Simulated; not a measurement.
# What HF and r²SCAN cost for LiAlGeNH7

LiAlGeNH7 has 11 atoms, and is taken here as neutral and with spin multiplicity 1. A run at the r²SCAN-D4/def2-SVP level (108 basis functions) finished in 2.3 s, on 2 threads of an Arm Neoverse V1. Every run below took under ten seconds.

Neighbour distances include: Al–Ge 2.75 Å, Ge–N 1.82 Å, Li–Ge 2.77 Å, Li–Al 2.82 Å. Single points, run with an electronic-structure code. Each run used 2 threads of an Arm Neoverse V1.
- r²SCAN-D4 (def2-SVP, 108 functions; no search from other starts): 2.3 s; energy −2385.38024 hartree
- HF (STO-3G, 44 functions): 0.22 s; energy −2355.83889 hartree

No cost ratio is given, since the runs differ in settings.

The r²SCAN-D4/def2-SVP run was launched with `dft run input.yaml --threads 2 --pin off --max-ram 4350MiB --events-out events.jsonl --progress --plain --runs-dir runs`.

Each time is the wall time of a single run on a shared host, where other jobs can slow it. The times of the program are those of a development build of December 2026. Unless noted, its times include a search for a lower state from other starts. Results belong to these settings; their convergence is not shown here.
